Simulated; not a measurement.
# C6H13N: results and run times by method

C6H13N has 20 atoms, and is taken here with a charge of −1 and with spin multiplicity 2. A run at the ωB97M-V/def2-SVP level (163 basis functions) finished in 70 s, on 2 threads of an AMD EPYC 7R13 (Zen 3).

Neighbour distances: C–N 1.46 Å, C–C 1.52 to 1.53 Å, N–H 1.01 Å, C–H 1.09 to 1.10 Å. Single points, computed with an electronic-structure code. Settings: unrestricted.
- wPBEh (6-31G, 89 functions): 7.0 s on 2 threads of an AMD EPYC 7R13 (Zen 3); energy −290.68056 hartree
- B97M-V (pcseg-2, 392 functions; density fitting): 24 s on one NVIDIA H100 GPU and 2 threads of an AMD EPYC 7R13 (Zen 3); energy −291.27592 hartree

No ratio is drawn from the two times, since the runs differ in hardware and settings.

Another geometry was used too. Neighbour distances: C–N 1.79 Å, C–C 1.36 to 1.88 Å, N–H 0.91 to 0.95 Å, C–H 0.68 to 1.33 Å. The geometry need not be a minimum. Single point with forces, computed with an electronic-structure code. Settings: def2-SVP (163 functions); unrestricted; scalar-relativistic. ωB97M-V took 70 s on 2 threads of an AMD EPYC 7R13 (Zen 3). Result: energy −290.19553 hartree.

The ωB97M-V/def2-SVP run was launched with `dft run in.yaml --threads 2 --pin off --events-out ev --progress --plain --max-ram 32768MiB --backend cpu`.

Each time is the wall time of a single run on a shared host, where other jobs can slow it. Other jobs may have used the GPU too. The program was a development build of December 2026, and later builds may differ in speed. Unless noted, its times include a search for a lower state from other starts. Results belong to these settings; their convergence is not shown here.
